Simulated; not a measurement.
OsSO3: results and run times by method

OsSO3 has 5 atoms, and is taken here as neutral and with spin multiplicity 3, which need not be its ground state. A run at the PBE0-D4/def2-TZVP level (170 basis functions) finished in 11 s, on 4 threads of an Intel Xeon Platinum 8259CL (Cascade Lake). Every run below took under a minute.

Neighbour distances: Os–S 2.12 Å, Os–O 1.71 Å. Single points, run with an electronic-structure code. Settings: def2-TZVP (170 functions); unrestricted; no search from other starts; core potential. Hardware for each run: 4 threads of an Intel Xeon Platinum 8259CL (Cascade Lake).

Method     Energy (hartree)  Wall time  Notes
PBE-D4     −714.34729        7.0 s      started from an earlier run
r²SCAN-D4  −714.58487        34 s       started from an earlier run
PBE0-D4    −714.24932        11 s

No ratio to PBE-D4 is drawn for r²SCAN-D4 or PBE0-D4, because of different settings or a start from an earlier run.

The PBE0-D4 run was launched with:
    dft run in.yaml --threads 4 --pin off --events-out ev --progress --plain --max-ram 3916MiB

Each time is the wall time of a single run on a shared host, where other jobs can slow it. The program was a development build of December 2026, and later builds may differ in speed. Results belong to these settings; their convergence is not shown here.
